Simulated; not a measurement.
# Timings for C2H7AlBrF: PBE, CCSD(T) and more

C2H7AlBrF has 12 atoms, and is taken here as neutral and with spin multiplicity 1. A run at the CCSD(T)/def2-TZVPP level (281 basis functions) took 4.2 min, on 8 threads of an Arm Neoverse V1. Every run below took under five minutes.

Neighbour distances: Al–Br 2.26 Å, Al–F 1.65 Å, Al–C 1.93 Å, C–H 1.09 to 1.10 Å. No bond of normal length joins CH3AlBrF and CH4, which come within 2.46 Å. The geometry need not be a minimum. Single points, computed with an electronic-structure code. Each run used 8 threads of an Arm Neoverse V1.

| Method | Basis | Energy (hartree) | Correlation energy (hartree) | HOMO–LUMO gap (eV) | Wall time | Notes |
| --- | --- | --- | --- | --- | --- | --- |
| BLYP-D4 | def2-TZVPP (281 functions) | −2997.08418 | – | – | 1.8 s |  |
| PBE-D4 | def2-TZVPP (281 functions) | −2996.36533 | – | – | 1.6 s |  |
| B97M-V | def2-TZVPP (281 functions) | −2996.54877 | – | – | 7.5 s |  |
| r²SCAN-D4 | def2-TZVPP (281 functions) | −2996.97171 | – | – | 3.5 s |  |
| HF | STO-3G (49 functions) | −2960.74080 | – | – | 0.15 s |  |
| B3LYP-D4 | def2-TZVPP (281 functions) | −2997.17643 | – | – | 2.2 s |  |
| PBE0-D4 | def2-TZVPP (281 functions) | −2996.49676 | – | 8.27 | 2.7 s |  |
| ωB97M-V | def2-TZVPP (281 functions) | −2996.86219 | – | – | 7.0 s |  |
| PBE-QIDH | def2-TZVPP (281 functions) | −2996.07660 | – | – | 4.6 s | 17 frozen orbitals |
| MP2 | def2-QZVPP (540 functions) | −2995.25456 | −1.35310 | – | 21 s | 17 frozen orbitals |
| RPA@PBE | def2-TZVPP (281 functions) | −2995.34727 | −1.57109 | – | 4.4 s | 17 frozen orbitals |
| CCSD(T) | def2-TZVPP (281 functions) | −2994.89055 | −1.05476 | – | 4.2 min | 17 frozen orbitals |

At the same numerical settings on the same kind of machine, PBE-QIDH/def2-TZVPP took about 2.8 times as long as PBE-D4/def2-TZVPP, RPA@PBE/def2-TZVPP about 2.6 times and CCSD(T)/def2-TZVPP about 150 times. No ratio to PBE-D4/def2-TZVPP is drawn for MP2/def2-QZVPP, since the runs differ in settings.

The CCSD(T)/def2-TZVPP run was launched with `dft run in.yaml --threads 8 --pin off --events-out ev --progress --plain --max-ram 19148MiB`.

Each time is the wall time of a single run on a host shared with other jobs, which makes it rough. The times of the program are those of a development build of December 2026. Unless noted, its times include a search for a lower state from other starts. The results hold for the settings shown, and need not be converged.
